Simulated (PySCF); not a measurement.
# The cost of calculations on C5H12BFO

C5H12BFO (SMILES [BH3-][O+]1CCCC1CF) has 20 atoms, and is taken here as neutral and with spin multiplicity 1. A TDDFT calculation at the PBE0/def2-SVPD level (262 basis functions) took 74 s in PySCF, on 1 thread of an Intel Xeon Platinum 8175M (Skylake).

Neighbour distances include: C–F 1.37 Å, C–O 1.42 to 1.43 Å, B–O 1.64 Å, C–C 1.52 to 1.54 Å. TDDFT calculations with polarisability, run with PySCF 2.14.0 (with in-house routines). Settings: density fitting. Each run used 1 thread of an Intel Xeon Platinum 8175M (Skylake).

| Method | Basis | Lowest singlet excitation (eV) | HOMO–LUMO gap (eV) | Wall time | Notes |
| --- | --- | --- | --- | --- | --- |
| KT2 | IGLO-II (248 functions) | 6.44 | 6.39 | 2.2 min | 6 singlets and 2 triplets; also fields on a grid |
| PBE0 | def2-SVPD (262 functions) | 7.29 | 8.22 | 74 s | 6 singlets and 2 triplets |

No ratio is drawn from the two times, since the runs differ in settings.

Each time is the wall time of a single run on a shared host, where other jobs can slow it. Results belong to these settings; their convergence is not shown here.
